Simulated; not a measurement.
# The cost of calculations on C5H5F3O2

C5H5F3O2 (SMILES O=CC1OCC1C(F)(F)F) has 15 atoms, and is taken here as neutral and with spin multiplicity 1. A run at the CCSD(T)/def2-SVP level (165 basis functions) needed 2.9 min, on 2 threads of an Intel Xeon at 2.7 GHz.

Neighbour distances: C–F 1.34 to 1.35 Å, C–O 1.20 to 1.44 Å, C–C 1.51 to 1.54 Å, C–H 1.10 to 1.12 Å. Single points, run with an electronic-structure code. Each one ran with 2 threads of an Intel Xeon at 2.7 GHz.

| Method | Basis | Energy (hartree) | Correlation energy (hartree) | Wall time | Notes |
| --- | --- | --- | --- | --- | --- |
| MP2 | def2-TZVPP (380 functions) | −642.52502 | −2.00118 | 29 s | 10 frozen orbitals |
| CCSD(T) | def2-SVP (165 functions) | −641.41359 | −1.66124 | 2.9 min | 10 frozen orbitals |

No cost ratio is given, since the runs differ in settings.

Another geometry was used too. Neighbour distances: C–F 1.34 Å, C–O 1.19 to 1.43 Å, C–C 1.51 to 1.54 Å, C–H 1.09 to 1.11 Å. Single point, computed with an electronic-structure code. Settings: def2-SVP (165 functions); no search from other starts. r²SCAN-D4 took 3.6 s on 2 threads of an Intel Xeon at 2.7 GHz. Result: energy −642.67656 hartree, HOMO–LUMO gap 4.21 eV.

The CCSD(T)/def2-SVP run was launched with `dft run input.yaml --threads 2 --pin off --max-ram 5220MiB --events-out events.jsonl --progress --plain --runs-dir runs`.

Each time is the wall time of a single run on a shared host, where other jobs can slow it. The times of the program are those of a development build of December 2026. Unless noted, its times include a search for a lower state from other starts. Results belong to these settings; their convergence is not shown here.
